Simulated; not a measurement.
# How long does PBE0 take for CBCu?

CBCu (SMILES [B]1=[C+][Cu-]1) has 3 atoms, and is taken here as neutral and with spin multiplicity 1. A run at the PBE0/def2-TZVPD level (122 basis functions) took 4.2 s, on 1 thread of an Intel Xeon Platinum 8488C (Sapphire Rapids).

Neighbour distances: Cu–C 2.00 Å, Cu–B 2.02 Å, B–C 1.33 Å. Single points, run with an electronic-structure code. Each one ran with 1 thread of an Intel Xeon Platinum 8488C (Sapphire Rapids).

| Method | Basis | Energy (hartree) | HOMO–LUMO gap (eV) | Wall time | Notes |
| --- | --- | --- | --- | --- | --- |
| r²SCAN-D4 | def2-SVP (59 functions) | −1702.89740 | 0.51 | 1.1 s | no search from other starts |
| HF | STO-3G (28 functions) | −1681.81268 | – | 0.89 s |  |

No ratio is drawn from the two times, since the runs differ in settings.

Another geometry was used too. Neighbour distances: Cu–C 1.88 Å, Cu–B 1.99 Å, B–C 1.43 Å. Single point with forces, computed with an electronic-structure code. Settings: def2-TZVPD (122 functions). PBE0 took 4.2 s on 1 thread of an Intel Xeon Platinum 8488C (Sapphire Rapids). Result: energy −1702.93465 hartree, HOMO–LUMO gap 2.16 eV, dipole 3.37 D.

The PBE0/def2-TZVPD run was launched with `dft run input.yaml --threads 1 --pin off --max-ram 2610MiB --events-out events.jsonl --progress --plain --runs-dir runs`.

Times are wall-clock times, each measured once on a host shared with other jobs, which makes it rough. The times of the program are those of a development build of December 2026. Unless noted, its times include a search for a lower state from other starts. Results belong to these settings; their convergence is not shown here.
